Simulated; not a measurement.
# How long does B2PLYP take for Co3S3?

Co3S3 has 6 atoms, and is taken here as neutral and with spin multiplicity 4, which need not be its ground state. A run at the B2PLYP/def2-TZVP level (246 basis functions) needed 2.9 min, on 4 threads of an Arm Neoverse V1, building on an earlier run. Every run below took under five minutes.

Neighbour distances: Co–Co 2.23 to 2.32 Å, Co–S 2.13 to 2.16 Å. Single points, computed with an electronic-structure code. Settings: def2-TZVP (246 functions); unrestricted; no search from other starts; started from an earlier run. Each run used 4 threads of an Arm Neoverse V1.
- PBE-D4: 42 s; energy −5342.01782 hartree
- r²SCAN-D4: 3.5 min; energy −5343.06896 hartree
- PBE0-D4: 2.1 min; energy −5342.02377 hartree
- B2PLYP (30 frozen orbitals): 2.9 min; energy −5342.06849 hartree

No ratio to PBE-D4 is drawn for r²SCAN-D4, PBE0-D4 or B2PLYP, because of a start from an earlier run. ⟨S²⟩ of the unrestricted determinant reaches 6.76, against 3.75 for a pure spin state.

The B2PLYP run was launched with `dft run in.yaml --threads 4 --pin off --events-out ev --progress --plain --max-ram 8704MiB`.

Times are wall-clock times, each measured once on a host shared with other jobs, which makes it rough. The program was a development build of December 2026, and later builds may differ in speed. The results hold for the settings shown, and need not be converged.
